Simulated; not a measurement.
The cost of calculations on C4H2BrFS

C4H2BrFS (SMILES Fc1cc(Br)cs1) has 9 atoms, and is taken here as neutral and with spin multiplicity 1. A run at the CCSD(T)/def2-SVP level (130 basis functions) finished in 77 s, on 2 threads of an Intel Xeon at 2.5 GHz (Skylake/Cascade Lake). Every run below took under five minutes.

Neighbour distances include: C–Br 1.89 Å, C–S 1.74 Å, C–F 1.32 Å, C–C 1.36 to 1.43 Å. Single points, computed with an electronic-structure code. Hardware for each run: 2 threads of an Intel Xeon at 2.5 GHz (Skylake/Cascade Lake).

Method   Basis                       Energy (hartree)  Correlation energy (hartree)  Wall time  Notes
MP2      def2-TZVPP (273 functions)  −3223.41195       −1.32145                      43 s       19 frozen orbitals
CCSD(T)  def2-SVP (130 functions)    −3222.46388       −1.12808                      77 s       19 frozen orbitals

No ratio is drawn from the two times, since the runs differ in settings.

Another geometry was used too. Neighbour distances include: C–Br 1.89 Å, C–S 1.72 to 1.73 Å, C–F 1.33 Å, C–C 1.35 to 1.42 Å. Single point, run with an electronic-structure code. Settings: def2-SVP (130 functions); no search from other starts. r²SCAN-D4 took 3.9 s on 2 threads of an Intel Xeon at 2.7 GHz. Result: energy −3225.00137 hartree.

The CCSD(T)/def2-SVP run was launched with:
    dft run input.yaml --threads 2 --pin off --max-ram 5220MiB --events-out events.jsonl --progress --plain --runs-dir runs

Each time is the wall time of a single run on a host shared with other jobs, which makes it rough. The program was a development build of December 2026, and later builds may differ in speed. Unless noted, its times include a search for a lower state from other starts. The results hold for the settings shown, and need not be converged.
